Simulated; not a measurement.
# Cd2Te: results and run times by method

The system is a crystal of composition Cd2Te. A run at the r²SCAN level (3 atoms, 12×12×8 k mesh) finished in 30 s, on 1 thread of an Intel Xeon at 2.7 GHz.

Cell: 3 atoms, space group P-3m1, edges of 4.301, 4.301 and 5.339 Å, angles of 90°, 90° and 120°, 28.51 Å³ per atom. Single points with forces and stress, computed with an electronic-structure code. Settings: a 12×12×8 k mesh; no spin polarisation. Hardware for each run: 1 thread of an Intel Xeon at 2.7 GHz.

| Method | Basis | Gap (eV) | Pressure (GPa) | Largest force (eV/Å) | Wall time | Notes |
| --- | --- | --- | --- | --- | --- | --- |
| PBE | PAW, 420 eV | none | 0.0 | 0.002 | 68 s | also bands on a path, DOS, Bader charges, populations and fields on a grid |
| r²SCAN | PAW, 500 eV | none | −1.2 | 0.009 | 30 s |  |

No ratio is drawn from the two times, since the runs differ in settings.

The r²SCAN run was launched with `dft run input.yaml --threads 1 --pin off --max-ram 2560MiB --backend cpu --events-out ev --progress --plain --runs-dir out`.

Times are wall-clock times, each measured once on a shared host, where other jobs can slow it. The times of the program are those of a development build of December 2026. Results belong to these settings; their convergence is not shown here.
